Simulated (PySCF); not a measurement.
# The cost of calculations on C5H7BOS

C5H7BOS (SMILES COBc1cccs1) has 15 atoms, and is taken here as neutral and with spin multiplicity 1. An NMR calculation at the PBE0/pcSseg-1 level (178 basis functions) finished in 56 s in PySCF, on 1 thread of an Intel Xeon at 2.5 GHz. Every run below took under a minute.

Neighbour distances include: C–S 1.71 to 1.74 Å, C–O 1.40 Å, B–O 1.35 Å, C–C 1.37 to 1.42 Å. NMR calculations, computed with PySCF 2.14.0 (with in-house routines). Settings: pcSseg-1 (178 functions); density fitting. Each run used 1 thread of an Intel Xeon at 2.5 GHz.
- PBE0 (continuum solvent, chloroform): 56 s; mean C shielding 58.0 ppm, mean H shielding 25.31 ppm, HOMO–LUMO gap 5.78 eV
- mPW1PW91: 54 s; mean C shielding 57.6 ppm, mean H shielding 25.52 ppm, HOMO–LUMO gap 5.80 eV

No ratio is drawn from the two times, since the runs differ in settings.

Each time is the wall time of a single run on a shared host, where other jobs can slow it. Results belong to these settings; their convergence is not shown here.
